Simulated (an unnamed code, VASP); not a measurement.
# The cost of calculations on Rb2NaH3

The system is a crystal of composition Rb2NaH3. A relaxation of cell and atoms at the r²SCAN+rVV10 level (6 atoms, 12×12×2 k mesh) finished in 44 min in VASP, with 1 MPI rank on an AMD EPYC (Zen 3).

Starting cell: 6 atoms, space group P-3m1, edges of 3.914, 3.914 and 9.782 Å, angles of 90°, 90° and 120°, 21.63 Å³ per atom. Relaxation of cell and atoms, run with VASP 6.6.1. Settings: plane waves to 550 eV with PAW (H, Na_pv, Rb_sv); a 12×12×2 k mesh; no spin polarisation. r²SCAN+rVV10 took 44 min with 1 MPI rank on an AMD EPYC (Zen 3). Result: relaxed volume 21.70 Å³/atom, gap 3.28 eV.

The time of r²SCAN+rVV10 includes a first relaxation with PBE, which took 6.7 min.

Starting cell: 6 atoms, space group P1, edges of 3.932, 3.918 and 9.949 Å, angles of 90.7°, 88.2° and 120.2°, 22.07 Å³ per atom. Relaxation of cell and atoms, run with the unnamed code. Settings: plane waves to 420 eV with PAW; a 6×6×2 k mesh; no spin polarisation; PBEsol. Result: relaxed volume 21.59 Å³/atom, gap 2.70 eV.

Each step of the r²SCAN+rVV10 run was launched with `mpirun -np 1 vasp_std > vasp.out`.

Times are wall-clock times, each measured once on a shared host, where other jobs can slow it. Gaps are read on the k mesh, which can miss the band edges. Results belong to these settings; their convergence is not shown here.
